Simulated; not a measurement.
# Timings for CH2SSi: PBE, CCSD(T) and more

CH2SSi has 5 atoms, and is taken here as neutral and with spin multiplicity 1. A run at the CCSD(T)/def2-TZVPP level (143 basis functions) needed 16 s, on 2 threads of an Arm Neoverse N1. Every run below took under a minute.

Neighbour distances: C–S 1.61 Å, Si–C 1.71 Å, S–H 1.37 Å, Si–H 1.53 Å. Single points, computed with an electronic-structure code. Settings: def2-TZVPP (143 functions). Hardware for each run: 2 threads of an Arm Neoverse N1.

| Method | Energy (hartree) | Correlation energy (hartree) | HOMO–LUMO gap (eV) | Wall time | Notes |
| --- | --- | --- | --- | --- | --- |
| PBE-D4 | −726.55506 | – | – | 1.8 s |  |
| r²SCAN-D4 | −726.83792 | – | – | 4.4 s |  |
| B3LYP-D4 | −726.96127 | – | – | 2.6 s |  |
| PBE0-D4 | −726.60521 | – | 4.55 | 2.6 s |  |
| ωB97M-V | −726.85299 | – | – | 9.5 s |  |
| CCSD(T) | −725.90177 | −0.49524 | – | 16 s | 11 frozen orbitals |

At the same numerical settings on the same kind of machine, r²SCAN-D4 took about 2.5 times as long as PBE-D4, ωB97M-V about 5.4 times and CCSD(T) about 8.9 times.

The CCSD(T) run was launched with `dft run in.yaml --threads 2 --pin off --events-out ev --progress --plain --max-ram 4352MiB`.

Times are wall-clock times, each measured once on a shared host, where other jobs can slow it. The program was a development build of December 2026, and later builds may differ in speed. Unless noted, its times include a search for a lower state from other starts. Results belong to these settings; their convergence is not shown here.
